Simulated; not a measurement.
Timings for AlSiH3Cl2: PBE, PBE0 and more

AlSiH3Cl2 has 7 atoms, and is taken here with a charge of −1 and with spin multiplicity 2. A run at the PBE0-D4/def2-TZVPD level (205 basis functions) needed 6.0 s, on 4 threads of an Arm Neoverse V2, building on an earlier run. Every run below took under ten seconds.

Neighbour distances: Al–Cl 2.10 Å, Al–Si 2.43 Å, Si–H 1.49 to 1.50 Å. Single points, computed with an electronic-structure code. Settings: def2-TZVPD (205 functions); unrestricted; no search from other starts; started from an earlier run. Each run used 4 threads of an Arm Neoverse V2.

Method     Energy (hartree)  Wall time
PBE-D4     −1453.66431       3.6 s
r²SCAN-D4  −1454.21585       8.5 s
PBE0-D4    −1453.79232       6.0 s

No ratio to PBE-D4 is drawn for r²SCAN-D4 or PBE0-D4, because of a start from an earlier run. The highest filled level lies above zero in at least one run, where the extra charge is then held only by the finite basis.

The PBE0-D4 run was launched with:
    dft run in.yaml --threads 4 --pin off --events-out ev --progress --plain --max-ram 3916MiB

Each time is the wall time of a single run on a shared host, where other jobs can slow it. The times of the program are those of a development build of December 2026. Results belong to these settings; their convergence is not shown here.
